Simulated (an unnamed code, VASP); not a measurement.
# NaBaBr3: results and run times by method

The system is a crystal of composition NaBaBr3. A run at the HSE06 level (5 atoms, 2×2×2 k mesh) finished in 2.8 min in VASP, with 1 MPI rank on an AMD EPYC (Zen 5). Every run below took under ten minutes.

Cell: 5 atoms, space group Pm-3m, edges of 6.261 Å, angles of 90°, 49.08 Å³ per atom. Single points, run with VASP 6.6.1. Settings: plane waves to 520 eV with PAW (Ba_sv, Br, Na_pv); no spin polarisation.
- PBE (4×4×4 mesh; also fields on a grid): 75 s with 1 MPI rank on a virtual AMD Turin; gap 2.86 eV, pressure 0.4 GPa
- r²SCAN (4×4×4 mesh): 6.8 min with 1 MPI rank on a virtual AMD Turin; gap 3.64 eV, pressure 0.2 GPa
- HSE06 (2×2×2 mesh; PRECFOCK = Fast; also fields on a grid): 2.8 min with 1 MPI rank on an AMD EPYC (Zen 5); gap 3.96 eV, pressure 0.5 GPa

No ratio to PBE is drawn for r²SCAN or HSE06, since the runs differ in hardware or settings. From PBE to r²SCAN the gap goes from 2.86 to 3.64 eV. The times of r²SCAN and HSE06 include a first step with PBE, which took 76 s and 24 s. A busy host probably lengthened the runs of PBE and r²SCAN.

Starting cell: 5 atoms, space group Pm-3m, edges of 6.173 Å, angles of 90°, 47.05 Å³ per atom. Relaxation of cell and atoms, computed with the unnamed code. Settings: plane waves to 500 eV with PAW; a 4×4×4 k mesh; no spin polarisation; r²SCAN+rVV10. Result: relaxed volume 48.07 Å³/atom, gap 3.50 eV.

Each step of the HSE06 run was launched with `mpirun -np 1 vasp_std > vasp.out`.

Each time is the wall time of a single run on a shared host, where other jobs can slow it. Gaps are read on the k mesh, which can miss the band edges. The results hold for the settings shown, and need not be converged.
